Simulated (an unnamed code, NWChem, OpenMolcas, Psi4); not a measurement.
# Timings for CH2NOSn: PBE, CCSD(T) and more

CH2NOSn (SMILES O=C=[N][SnH2]) has 6 atoms, and is taken here as neutral and with spin multiplicity 4, which need not be its ground state. A run at the CCSD(T)/def2-SVP level (78 basis functions) took 2.2 min in the unnamed code, on 1 thread of an Arm Neoverse V1.

Neighbour distances: Sn–N 2.03 Å, C–O 1.17 Å, C–N 1.20 Å, Sn–H 1.72 Å. Single points, computed with the unnamed code. Settings: def2-SVP (78 functions); unrestricted; core potential. Each one ran with 1 thread of an Arm Neoverse V1.

| Method | Energy (hartree) | Correlation energy (hartree) | Wall time | Notes |
| --- | --- | --- | --- | --- |
| BLYP | −383.13079 | – | 15 s |  |
| PBE | −383.03160 | – | 14 s |  |
| r²SCAN | −383.20521 | – | 36 s |  |
| HF | −381.32358 | – | 17 s |  |
| B3LYP | −383.27703 | – | 26 s |  |
| HSE06 | −383.01413 | – | 29 s |  |
| PBE0 | −383.02233 | – | 29 s |  |
| B2PLYP | −382.76194 | – | 50 s | 7 frozen orbitals |
| MP2 | −381.84367 | −0.52010 | 18 s | 7 frozen orbitals |
| RPA@PBE | −382.13976 | −0.89820 | 26 s | 7 frozen orbitals |
| CCSD(T) | −381.90635 | −0.58278 | 2.2 min | 7 frozen orbitals |

No ratio to PBE is drawn for the higher levels, because of different settings or searches for a lower state. MP2 gives 89 % of the correlation energy of CCSD(T).

The geometry is the same as above. Single points, computed with Psi4 1.11. Settings: def2-SVP (78 functions); unrestricted; core potential.

| Method | Energy (hartree) | Correlation energy (hartree) | Dipole (D) | Notes |
| --- | --- | --- | --- | --- |
| PBE | −383.03160 | – | 1.06 | also forces |
| r²SCAN | −383.20535 | – | 1.19 |  |
| HF | −381.29376 | – | 1.55 | also forces |
| ωB97M-V | −383.08503 | – | 2.53 |  |
| DSD-PBEP86 | −382.39834 | – | – | 7 frozen orbitals; density fitting for correlation |
| MP2 | −381.85312 | −0.55936 | – | 7 frozen orbitals |
| MP3 | −381.85126 | −0.55750 | – | 7 frozen orbitals |
| CCSD | −381.87670 | −0.58295 | – | 7 frozen orbitals |

MP2 gives 96 % of the correlation energy of CCSD. The T1 diagnostic reaches 0.092, so coupled cluster is less dependable here than usual.

The geometry is the same as above. Single points, computed with OpenMolcas 26.06. Settings: def2-SVP (78 functions); core potential. Hardware for each run: 1 thread of an Intel Xeon 6975P-C (Granite Rapids).

| Method | Energy (hartree) | Dipole (D) | Notes |
| --- | --- | --- | --- |
| PBE | −383.03160 | 1.06 | unrestricted |
| r²SCAN | −383.20514 | 1.19 | unrestricted |
| HF | −381.32358 | 4.98 | unrestricted |
| PBE0 | −383.02232 | 1.55 | unrestricted |
| CCSD(T) | −381.90687 | – | 7 frozen orbitals; restricted open-shell |

The geometry is the same as above. Single points, run with NWChem 7.3.0. Settings: def2-SVP (78 functions); unrestricted; core potential. Each one ran with 1 thread of an Intel Xeon at 2.3 GHz.

| Method | Energy (hartree) | Correlation energy (hartree) | Dipole (D) | Notes |
| --- | --- | --- | --- | --- |
| PBE | −383.03160 | – | 1.06 |  |
| HF | −381.32358 | – | 4.98 |  |
| B3LYP | −383.27703 | – | – |  |
| MP2 | −381.84367 | −0.52010 | – | 7 frozen orbitals |

The CCSD(T) (unnamed code) run was launched with `dft run run.yaml --threads 1 --pin off --max-ram 3480MiB --events-out events.jsonl --progress --plain --runs-dir runs`.

Times are wall-clock times, each measured once on a shared host, where other jobs can slow it. The unnamed code was a development build of December 2026, and later builds may differ in speed. Unless noted, its times include a search for a lower state from other starts. The results hold for the settings shown, and need not be converged.
